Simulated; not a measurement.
# What PBE and CCSD(T) cost for CH7NSSi

CH7NSSi (SMILES [SiH3]NCS) has 11 atoms, and is taken here as neutral and with spin multiplicity 1. A run at the CCSD(T)/def2-TZVPP level (244 basis functions) needed 71 s, on 4 threads of an Arm Neoverse V2. Every run below took under five minutes.

Neighbour distances include: C–S 1.85 Å, Si–N 1.73 Å, C–N 1.43 Å, S–H 1.34 Å. Single points, run with an electronic-structure code. Hardware for each run: 4 threads of an Arm Neoverse V2.

| Method | Basis | Energy (hartree) | Correlation energy (hartree) | HOMO–LUMO gap (eV) | Dipole (D) | Wall time | Notes |
| --- | --- | --- | --- | --- | --- | --- | --- |
| PBE-D4 | def2-TZVPP (244 functions) | −784.37500 | – | 4.69 | 1.54 | 1.9 s | also forces |
| r²SCAN-D4 | def2-TZVPP (244 functions) | −784.70869 | – | 5.33 | 1.59 | 3.7 s | also forces |
| PBE0-D4 | def2-TZVPP (244 functions) | −784.44906 | – | 6.85 | – | 2.4 s |  |
| ωB97M-V | def2-TZVPP (244 functions) | −784.72219 | – | 10.79 | 1.50 | 8.5 s | also forces |
| ωB97X-V | def2-TZVPP (244 functions) | −784.68595 | – | 11.27 | – | 6.0 s |  |
| B2PLYP | def2-TZVPP (244 functions) | −784.48660 | – | – | – | 4.0 s | 12 frozen orbitals |
| MP2 | def2-QZVPP (464 functions) | −783.69720 | −0.74478 | – | – | 15 s | 12 frozen orbitals |
| CCSD(T) | def2-TZVPP (244 functions) | −783.70444 | −0.77751 | – | – | 71 s | 12 frozen orbitals |

On like hardware and at like settings, r²SCAN-D4/def2-TZVPP took about 1.9 times as long as PBE-D4/def2-TZVPP, and ωB97M-V/def2-TZVPP about 4.4 times. No ratio to PBE-D4/def2-TZVPP is drawn for the other higher levels, since the runs differ in settings.

The CCSD(T)/def2-TZVPP run was launched with `dft run in.yaml --threads 4 --pin off --events-out ev --progress --plain --max-ram 10444MiB`.

Each time is the wall time of a single run on a shared host, where other jobs can slow it. The times of the program are those of a development build of December 2026. Unless noted, its times include a search for a lower state from other starts. Results belong to these settings; their convergence is not shown here.
